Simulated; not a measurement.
Timings for K7Ta8CrO24: PBEsol and HSE06

The system is a supercell of composition K7Ta8CrO24 with a charge of +1 per cell. A run at the HSE06 level (40 atoms, 1×1×1 shifted k mesh) finished in 12 s, on one NVIDIA GB200 GPU and 8 threads of an Arm Neoverse V2.

Cell: 40 atoms, edges of 7.971 Å, angles of 90°, 12.66 Å³ per atom. Single point with forces, populations and analysis of states, computed with an electronic-structure code. Settings: plane waves to 420 eV with PAW; a 1×1×1 shifted k mesh; no spin polarisation; symmetry off. HSE06 took 12 s on one NVIDIA GB200 GPU and 8 threads of an Arm Neoverse V2. Result: gap 2.67 eV, largest force 1.545 eV/Å.

The forces show that the atoms are well away from equilibrium.

Starting cell: 40 atoms, edges of 7.971 Å, angles of 90°, 12.66 Å³ per atom. Its atoms' positions may differ from those above. Relaxation of the atoms, run with an electronic-structure code. Further output: populations. Settings: plane waves to 420 eV with PAW; a 1×1×1 shifted k mesh; spin-polarised; symmetry off. PBEsol took 2.0 min on 7 threads of an Arm Neoverse V2. Result: gap 0.87 eV, net moment 4.00 μB.

The HSE06 run was launched with:
    dft run in.yaml --threads 8 --pin off --max-ram 118750MiB --runs-dir r --events-out ev --progress --plain --backend cuda --devices 0, --max-vram 170GiB

Each time is the wall time of a single run on a shared host, where other jobs can slow it. Other jobs may have used the GPU too. The program was a development build of December 2026, and later builds may differ in speed. With spin, its times can include a search for a lower state. Gaps lie between the cell's highest filled and lowest empty level on the k mesh. The 1×1×1 mesh is coarse, and a denser one would cost more. Results belong to these settings; their convergence is not shown here.
